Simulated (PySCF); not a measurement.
# B3N2H7: results and run times by method

B3N2H7 (SMILES BN(B)BN) has 12 atoms, and is taken here as neutral and with spin multiplicity 1. An NMR calculation at the B3LYP/pcSseg-2 level (278 basis functions) took 29 s in PySCF, on 1 thread of an Arm Neoverse V2. Every run below took under a minute.

Neighbour distances: B–N 1.39 to 1.48 Å, N–H 1.01 Å, B–H 1.21 Å. NMR calculations, computed with PySCF 2.14.0 (with in-house routines). Settings: pcSseg-2 (278 functions); density fitting.

| Method | Mean H shielding (ppm) | HOMO–LUMO gap (eV) | Wall time | Hardware |
| --- | --- | --- | --- | --- |
| KT2 | 25.96 | 4.76 | 36 s | 1 thread, Arm Neoverse V2 |
| PBE | 25.77 | 4.71 | 37 s | 1 thread, Arm Neoverse V2 |
| B3LYP | 26.20 | 6.54 | 29 s | 1 thread, Arm Neoverse V2 |
| PBE0 | 25.95 | 7.01 | 30 s | 1 thread, Arm Neoverse V1 |

On like hardware and at like settings, B3LYP took about 0.79 times as long as PBE. A ratio under one can come from fewer iterations or a quieter host. No ratio to PBE is drawn for PBE0, since the runs differ in hardware.

Times are wall-clock times, each measured once on a host shared with other jobs, which makes it rough. The results hold for the settings shown, and need not be converged.
